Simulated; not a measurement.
# GeSiH4O2Cl2 at 8 levels of theory: results, times and hardware

GeSiH4O2Cl2 (SMILES O[Si](O)(Cl)[GeH2][Cl]) has 10 atoms, and is taken here as neutral and with spin multiplicity 1. A run at the CCSD(T)/def2-TZVPP level (292 basis functions) took 12 s, on one NVIDIA H100 GPU and 2 threads of an AMD EPYC 7R13 (Zen 3). Every run below took under a minute.

Neighbour distances include: Ge–Cl 2.18 Å, Ge–Si 2.37 Å, Si–Cl 2.06 Å, Si–O 1.62 to 1.63 Å. Single points, run with an electronic-structure code. Each one ran with one NVIDIA H100 GPU and 2 threads of an AMD EPYC 7R13 (Zen 3).

| Method | Basis | Energy (hartree) | Correlation energy (hartree) | HOMO–LUMO gap (eV) | Dipole (D) | Wall time | Notes |
| --- | --- | --- | --- | --- | --- | --- | --- |
| PBE-D4 | def2-TZVPP (292 functions) | −3439.08059 | – | 5.27 | 1.72 | 1.8 s | also forces |
| r²SCAN-D4 | def2-TZVPP (292 functions) | −3439.91168 | – | 5.83 | 1.80 | 2.4 s | also forces |
| B3LYP-D4 | def2-TZVPP (292 functions) | −3440.18526 | – | 6.94 | 1.74 | 2.9 s | also forces |
| PBE0-D4 | def2-TZVPP (292 functions) | −3439.23752 | – | 7.36 | – | 6.5 s |  |
| ωB97X-V | def2-TZVPP (292 functions) | −3439.65011 | – | 11.72 | – | 6.5 s |  |
| B2PLYP | def2-TZVPP (292 functions) | −3439.23033 | – | – | – | 3.7 s | 26 frozen orbitals |
| MP2 | def2-QZVPP (533 functions) | −3437.34441 | −1.57724 | – | – | 9.0 s | 26 frozen orbitals |
| CCSD(T) | def2-TZVPP (292 functions) | −3437.00172 | −1.31866 | – | – | 12 s | 26 frozen orbitals |

No ratio to PBE-D4/def2-TZVPP is drawn for the higher levels, because of different settings or a GPU on a shared host.

The CCSD(T)/def2-TZVPP run was launched with `dft run in.yaml --threads 2 --pin off --events-out ev --progress --plain --max-ram 22528MiB --backend cuda --devices 0, --max-vram 18GiB`.

Times are wall-clock times, each measured once on a host shared with other jobs, which makes it rough. Other jobs may have used the GPU too. The program was a development build of December 2026, and later builds may differ in speed. Unless noted, its times include a search for a lower state from other starts. Results belong to these settings; their convergence is not shown here.
